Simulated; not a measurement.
# The cost of calculations on C2H11AlGe2

C2H11AlGe2 (SMILES [CH3][Al]([GeH3])[CH2][GeH3]) has 16 atoms, and is taken here as neutral and with spin multiplicity 1. A run at the r²SCAN-D4/def2-SVP level (165 basis functions) finished in 9.0 s, on 2 threads of an Intel Xeon at 2.5 GHz (Skylake/Cascade Lake). Every run below took under ten seconds.

Neighbour distances include: Al–Ge 2.44 Å, Ge–C 1.97 Å, Al–C 1.98 to 1.99 Å, Ge–H 1.50 to 1.52 Å. Single points, computed with an electronic-structure code. Each run used 2 threads of an Intel Xeon at 2.5 GHz (Skylake/Cascade Lake).
- r²SCAN-D4 (def2-SVP, 165 functions; no search from other starts): 9.0 s; energy −4478.51501 hartree, HOMO–LUMO gap 4.41 eV
- HF (STO-3G, 66 functions): 1.9 s; energy −4423.82717 hartree

No cost ratio is given, since the runs differ in settings.

The r²SCAN-D4/def2-SVP run was launched with `dft run input.yaml --threads 2 --pin off --max-ram 5220MiB --events-out events.jsonl --progress --plain --runs-dir runs`.

Times are wall-clock times, each measured once on a shared host, where other jobs can slow it. The program was a development build of December 2026, and later builds may differ in speed. Unless noted, its times include a search for a lower state from other starts. Results belong to these settings; their convergence is not shown here.
